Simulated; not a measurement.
# C4H8GaNO: results and run times by method

C4H8GaNO has 15 atoms, and is taken here as neutral and with spin multiplicity 1. A run at the r²SCAN-D4/def2-SVP level (156 basis functions) took 6.9 s, on 2 threads of an Intel Xeon at 2.5 GHz (Skylake/Cascade Lake). Every run below took under ten seconds.

Neighbour distances include: Ga–C 2.08 to 2.29 Å, C–O 1.39 to 1.41 Å, C–N 1.16 Å, C–C 1.42 Å. Single points, computed with an electronic-structure code. Each run used 2 threads of an Intel Xeon at 2.5 GHz (Skylake/Cascade Lake).
- r²SCAN-D4 (def2-SVP, 156 functions; no search from other starts): 6.9 s; energy −2211.37473 hartree, HOMO–LUMO gap 4.21 eV
- HF (STO-3G, 56 functions): 1.8 s; energy −2182.66598 hartree

No ratio is drawn from the two times, since the runs differ in settings.

The r²SCAN-D4/def2-SVP run was launched with `dft run input.yaml --threads 2 --pin off --max-ram 5220MiB --events-out events.jsonl --progress --plain --runs-dir runs`.

Times are wall-clock times, each measured once on a host shared with other jobs, which makes it rough. The times of the program are those of a development build of December 2026. Unless noted, its times include a search for a lower state from other starts. Results belong to these settings; their convergence is not shown here.
